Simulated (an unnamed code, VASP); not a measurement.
# AlSi16O32 at 3 levels of theory: results, times and hardware

The system is a supercell of composition AlSi16O32 with a charge of +1 per cell. A run at the HSE06 level (49 atoms, 1×1×1 k mesh) needed 21 s in the unnamed code, on 8 threads of an Arm Neoverse V2, building on an earlier run.

Cell: 49 atoms, edges of 10.098 Å, angles of 119.6°, 119.6° and 90.7°, 14.95 Å³ per atom. Single points with forces, computed with the unnamed code. Settings: a 1×1×1 k mesh; no spin polarisation.

| Method | Basis | Gap (eV) | Largest force (eV/Å) | Wall time | Hardware | Notes |
| --- | --- | --- | --- | --- | --- | --- |
| PBE | PAW (an earlier set), 420 eV | 3.95 | 0.026 | 2.6 s | 1 × NVIDIA H100 + 2 threads, AMD EPYC 7R13 (Zen 3) | started from an earlier run |
| r²SCAN | PAW (an earlier set), 500 eV | 4.28 | 0.322 | 3.9 s | 1 × NVIDIA H100 + 2 threads, AMD EPYC 7R13 (Zen 3) |  |
| HSE06 | PAW (an earlier set), 420 eV | 5.03 | 0.383 | 21 s | 8 threads, Arm Neoverse V2 | started from an earlier run; also populations and analysis of states |
| HSE06 | PAW (an earlier set), 420 eV | 5.03 | 0.383 | 8.5 s | 1 × NVIDIA H100 + 2 threads, AMD EPYC 7R13 (Zen 3) | started from an earlier run; also populations and analysis of states |

No ratio to PBE is drawn for r²SCAN, HSE06 (CPU) or HSE06 (GPU), since the runs differ in hardware or settings. The gap is 1.08 eV wider with HSE06 (CPU) than with PBE.

The cell is the same as above. Single points with forces and stress, computed with VASP 6.6.1. Settings: no spin polarisation.

| Method | Basis | k mesh | Largest force (eV/Å) | Hardware | Notes |
| --- | --- | --- | --- | --- | --- |
| PBE | PAW (Al, O, Si), 520 eV | 2×2×2 shifted | 0.094 | 1 MPI rank, AMD EPYC (Zen 5) |  |
| r²SCAN | PAW (Al, O, Si), 580 eV | 1×1×1 | 0.327 | 1 MPI rank, AMD EPYC (Zen 5) |  |
| HSE06 | PAW (Al, O, Si), 520 eV | 1×1×1 | 0.406 | 1 × NVIDIA H100 + 1 MPI rank, AMD EPYC 7R13 (Zen 3) | PRECFOCK = Fast |

The HSE06 (unnamed code, CPU) run was launched with `dft run input.yaml --threads 8 --pin off --max-ram 19783MiB --backend cpu --events-out ev --progress --plain --runs-dir out`.

Each time is the wall time of a single run on a shared host, where other jobs can slow it. Other jobs may have used the GPU too. The unnamed code was a development build of December 2026, and later builds may differ in speed. Gaps lie between the cell's highest filled and lowest empty level on the k mesh. The 1×1×1 mesh is coarse, and a denser one would cost more. The results hold for the settings shown, and need not be converged.
